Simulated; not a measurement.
# The cost of calculations on ScZr31O64

The system is a supercell of composition ScZr31O64. A run at the r²SCAN level (96 atoms, 1×1×1 k mesh) took 46 s, on 8 threads of an Arm Neoverse V2.

Cell: 96 atoms, edges of 10.241, 10.241 and 10.568 Å, angles of 90°, 11.55 Å³ per atom. Single points with forces, computed with an electronic-structure code. Settings: a 1×1×1 k mesh; spin-polarised; total moment held. Hardware for each run: 8 threads of an Arm Neoverse V2.
- PBE (plane waves to 420 eV with PAW (an earlier set); started from an earlier run): 11 s; gap 0.10 eV, largest force 0.025 eV/Å, net moment 1.00 μB
- r²SCAN (plane waves to 500 eV with PAW (an earlier set)): 46 s; gap 0.15 eV, largest force 0.066 eV/Å, net moment 1.00 μB

No cost ratio is given, since the runs differ in settings.

The r²SCAN run was launched with `dft run input.yaml --threads 8 --pin off --max-ram 19783MiB --backend cpu --events-out ev --progress --plain --runs-dir out`.

Each time is the wall time of a single run on a shared host, where other jobs can slow it. The times of the program are those of a development build of December 2026. With spin, its times can include a search for a lower state. Gaps lie between the cell's highest filled and lowest empty level on the k mesh. Results belong to these settings; their convergence is not shown here.
